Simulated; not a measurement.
The cost of calculations on Ir3BN4

The system is a crystal of composition Ir3BN4. A run at the r²SCAN level (8 atoms, 12×12×4 k mesh) finished in 50 s, on 1 thread of an Intel Xeon Platinum 8259CL (Cascade Lake). Every run below took under five minutes.

Starting cell: 8 atoms, space group P3m1, edges of 2.806, 2.806 and 12.109 Å, angles of 90°, 90° and 120°, 10.32 Å³ per atom. Relaxation of cell and atoms, run with an electronic-structure code. Settings: plane waves to 420 eV with PAW; a 12×12×4 k mesh; no spin polarisation. PBE took 2.2 min on 1 thread of an Intel Xeon Platinum 8259CL (Cascade Lake). Result: relaxed volume 10.36 Å³/atom, no gap.

Another cell: 8 atoms, space group P3m1, edges of 2.814, 2.814 and 12.082 Å, angles of 90°, 90° and 120°, 10.36 Å³ per atom. Single point with forces and stress, run with an electronic-structure code. Settings: plane waves to 500 eV with PAW; a 12×12×4 k mesh; no spin polarisation. r²SCAN took 50 s on 1 thread of an Intel Xeon Platinum 8259CL (Cascade Lake). Result: no gap, pressure −5.2 GPa, largest force 0.338 eV/Å.

The r²SCAN run was launched with:
    dft run input.yaml --threads 1 --pin off --max-ram 2560MiB --backend cpu --events-out ev --progress --plain --runs-dir out

Times are wall-clock times, each measured once on a shared host, where other jobs can slow it. The times of the program are those of a development build of December 2026. Results belong to these settings; their convergence is not shown here.
